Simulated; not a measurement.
How long does r²SCAN take for C3H9InO2?

C3H9InO2 (SMILES CC[O][In]([CH3])[OH]) has 15 atoms, and is taken here as neutral and with spin multiplicity 1. A run at the r²SCAN-D4/def2-SVP level (141 basis functions) needed 3.9 s, on 2 threads of an Arm Neoverse V2. Every run below took under ten seconds.

Neighbour distances include: In–O 1.95 to 2.02 Å, In–C 2.23 Å, C–O 1.39 Å, C–C 1.53 Å. Single points, computed with an electronic-structure code. Each run used 2 threads of an Arm Neoverse V2.

Method     Basis                     Energy (hartree)  HOMO–LUMO gap (eV)  Wall time  Notes
r²SCAN-D4  def2-SVP (141 functions)  −460.03880        4.37                3.9 s      no search from other starts; core potential
HF         STO-3G (61 functions)     −5948.05147       –                   0.72 s

No ratio is drawn from the two times, since the runs differ in settings.

The r²SCAN-D4/def2-SVP run was launched with:
    dft run input.yaml --threads 2 --pin off --max-ram 6090MiB --events-out events.jsonl --progress --plain --runs-dir runs

Times are wall-clock times, each measured once on a shared host, where other jobs can slow it. The times of the program are those of a development build of December 2026. Unless noted, its times include a search for a lower state from other starts. Results belong to these settings; their convergence is not shown here.
